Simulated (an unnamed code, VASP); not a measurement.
LuBi2Sb3: PBEsol and r²SCAN

The system is a crystal of composition LuBi2Sb3. A relaxation of cell and atoms at the r²SCAN+rVV10 level (6 atoms, 6×6×4 k mesh) needed 68 s in the unnamed code, on 2 threads of an Arm Neoverse V2.

Starting cell: 6 atoms, space group P6/mmm, edges of 6.032, 6.032 and 5.787 Å, angles of 90°, 90° and 120°, 30.39 Å³ per atom. Relaxation of cell and atoms, computed with the unnamed code. Settings: plane waves to 500 eV with PAW; a 6×6×4 k mesh; no spin polarisation. r²SCAN+rVV10 took 68 s on 2 threads of an Arm Neoverse V2. Result: relaxed volume 31.05 Å³/atom, no gap.

The cell is the same as at the start above. Single point with forces, stress and fields on a grid, run with VASP 6.6.1. Settings: plane waves to 600 eV with PAW (Bi_d, Lu, Sb); a 6×6×6 k mesh; no spin polarisation; PBEsol with 1 MPI rank on an AMD EPYC (Zen 5). Result: no gap, pressure 0.1 GPa.

The r²SCAN+rVV10 run was launched with:
    dft run input.yaml --threads 2 --pin off --max-ram 2211MiB --backend cpu --events-out ev --progress --plain --runs-dir out

Each time is the wall time of a single run on a shared host, where other jobs can slow it. The times of the unnamed code are those of a development build of December 2026. The results hold for the settings shown, and need not be converged.
